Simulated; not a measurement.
What r²SCAN and CCSD(T) cost for C5H7N

C5H7N (SMILES C#CC1CC1N) has 13 atoms, and is taken here as neutral and with spin multiplicity 1. A run at the CCSD(T)/def2-SVP level (119 basis functions) needed 29 s, on 2 threads of an Intel Xeon at 2.5 GHz (Skylake/Cascade Lake). Every run below took under a minute.

Neighbour distances: C–N 1.42 Å, C–C 1.21 to 1.54 Å, N–H 1.02 Å, C–H 1.07 to 1.10 Å. Single points, computed with an electronic-structure code. Each run used 2 threads of an Intel Xeon at 2.5 GHz (Skylake/Cascade Lake).

Method   Basis                       Energy (hartree)  Correlation energy (hartree)  Wall time  Notes
MP2      def2-TZVPP (284 functions)  −248.86583        −1.01516                      19 s       6 frozen orbitals
CCSD(T)  def2-SVP (119 functions)    −248.48736        −0.91253                      29 s       6 frozen orbitals

No ratio is drawn from the two times, since the runs differ in settings.

Another geometry was used too. Neighbour distances: C–N 1.43 Å, C–C 1.20 to 1.51 Å, N–H 1.01 Å, C–H 1.05 to 1.08 Å. Single point, computed with an electronic-structure code. Settings: def2-SVP (119 functions); no search from other starts. r²SCAN-D4 took 4.2 s on 2 threads of an Intel Xeon at 2.5 GHz (Skylake/Cascade Lake). Result: energy −249.04769 hartree, HOMO–LUMO gap 5.91 eV.

The CCSD(T)/def2-SVP run was launched with:
    dft run input.yaml --threads 2 --pin off --max-ram 5220MiB --events-out events.jsonl --progress --plain --runs-dir runs

Each time is the wall time of a single run on a shared host, where other jobs can slow it. The program was a development build of December 2026, and later builds may differ in speed. Unless noted, its times include a search for a lower state from other starts. Results belong to these settings; their convergence is not shown here.
